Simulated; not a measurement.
# The cost of calculations on C3H11BN2

C3H11BN2 has 17 atoms, and is taken here with a charge of +1 and with spin multiplicity 2. A run at the CAM-B3LYP/def2-mTZVPP level (179 basis functions) finished in 11 s, on 4 threads of an Arm Neoverse V2. Every run below took under a minute.

Neighbour distances include: C–C 1.52 to 1.53 Å, B–N 1.41 to 1.42 Å, B–C 1.59 Å, N–H 1.00 Å. Single point with forces, computed with an electronic-structure code. Settings: STO-3G (41 functions); unrestricted; scalar-relativistic. B97M-V took 8.5 s on 4 threads of an Arm Neoverse V2. Result: energy −252.07677 hartree.

Another geometry was used too. Neighbour distances: B–N 1.77 Å, B–C 1.99 Å, N–H 1.25 to 1.26 Å. No bond of normal length joins its 10 pieces, which come within 1.37 Å. The geometry need not be a minimum. Single point, run with an electronic-structure code. Settings: def2-mTZVPP (179 functions); unrestricted; density fitting. CAM-B3LYP took 11 s on 4 threads of an Arm Neoverse V2. Result: energy −254.44559 hartree.

The CAM-B3LYP/def2-mTZVPP run was launched with `dft run in.yaml --threads 4 --pin off --events-out ev --progress --plain --max-ram 11315MiB`.

Times are wall-clock times, each measured once on a host shared with other jobs, which makes it rough. The times of the program are those of a development build of December 2026. Unless noted, its times include a search for a lower state from other starts. Results belong to these settings; their convergence is not shown here.
